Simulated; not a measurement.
# What HF and r²SCAN cost for C6H6FN

C6H6FN (SMILES Cc1cncc(F)c1) has 14 atoms, and is taken here as neutral and with spin multiplicity 1. A run at the r²SCAN-D4/def2-SVP level (142 basis functions) needed 2.2 s, on 2 threads of an Intel Xeon at 2.7 GHz. Every run below took under ten seconds.

Neighbour distances: C–F 1.35 Å, C–N 1.32 Å, C–C 1.38 to 1.49 Å, C–H 1.08 to 1.09 Å. Single points, run with an electronic-structure code. Each run used 2 threads of an Intel Xeon at 2.7 GHz.

| Method | Basis | Energy (hartree) | HOMO–LUMO gap (eV) | Wall time | Notes |
| --- | --- | --- | --- | --- | --- |
| r²SCAN-D4 | def2-SVP (142 functions) | −386.34125 | 4.53 | 2.2 s | no search from other starts |
| HF | STO-3G (46 functions) | −379.67758 | – | 0.36 s |  |

No ratio is drawn from the two times, since the runs differ in settings.

The r²SCAN-D4/def2-SVP run was launched with `dft run input.yaml --threads 2 --pin off --max-ram 5220MiB --events-out events.jsonl --progress --plain --runs-dir runs`.

Each time is the wall time of a single run on a shared host, where other jobs can slow it. The times of the program are those of a development build of December 2026. Unless noted, its times include a search for a lower state from other starts. The results hold for the settings shown, and need not be converged.
